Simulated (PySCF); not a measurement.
# Timings for C2H6BCl3Se: KT3, PBE0 and more

C2H6BCl3Se (SMILES C[Se+](C)[B-](Cl)(Cl)Cl) has 13 atoms, and is taken here as neutral and with spin multiplicity 1. An NMR calculation at the PBE0/pcSseg-2 level (384 basis functions) needed 3.3 min in PySCF, on 2 threads of an Intel Xeon at 2.5 GHz. Every run below took under five minutes.

Neighbour distances: C–Se 1.93 Å, B–Se 2.15 Å, B–Cl 1.82 Å, C–H 1.09 Å. NMR calculations, run with PySCF 2.14.0 (with in-house routines). Settings: pcSseg-2 (384 functions); density fitting. Each run used 2 threads of an Intel Xeon at 2.5 GHz.
- KT3: 3.2 min; mean C shielding 161.7 ppm, mean H shielding 29.59 ppm, HOMO–LUMO gap 5.31 eV
- B97-2: 2.7 min; mean C shielding 164.3 ppm, mean H shielding 29.60 ppm, HOMO–LUMO gap 7.17 eV
- PBE0 (also field gradients): 3.3 min; mean C shielding 165.6 ppm, mean H shielding 29.52 ppm, HOMO–LUMO gap 7.44 eV
- ωB97X-D: 3.9 min; mean C shielding 166.7 ppm, mean H shielding 29.66 ppm, HOMO–LUMO gap 10.99 eV

With matching settings and hardware, ωB97X-D took about 1.2 times as long as KT3. No ratio to KT3 is drawn for PBE0, since the runs differ in settings.

Each time is the wall time of a single run on a shared host, where other jobs can slow it. The results hold for the settings shown, and need not be converged.
